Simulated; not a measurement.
# C2HAlLi at 2 levels of theory: results, times and hardware

C2HAlLi has 5 atoms, and is taken here as neutral and with spin multiplicity 2. A run at the r²SCAN-D4/def2-SVP level (60 basis functions) finished in 2.1 s, on 2 threads of an Arm Neoverse V1.

Neighbour distances include: Al–C 2.04 to 2.07 Å, Li–Al 2.80 Å, C–C 1.28 Å, Li–C 2.01 to 2.06 Å. Single points, run with an electronic-structure code. Settings: unrestricted. Each run used 2 threads of an Arm Neoverse V1.

| Method | Basis | Energy (hartree) | Wall time | Notes |
| --- | --- | --- | --- | --- |
| r²SCAN-D4 | def2-SVP (60 functions) | −326.41380 | 2.1 s | no search from other starts |
| HF | STO-3G (25 functions) | −321.56483 | 0.22 s |  |

No cost ratio is given, since the runs differ in settings.

The r²SCAN-D4/def2-SVP run was launched with `dft run input.yaml --threads 2 --pin off --max-ram 4350MiB --events-out events.jsonl --progress --plain --runs-dir runs`.

Times are wall-clock times, each measured once on a host shared with other jobs, which makes it rough. The times of the program are those of a development build of December 2026. Unless noted, its times include a search for a lower state from other starts. The results hold for the settings shown, and need not be converged.
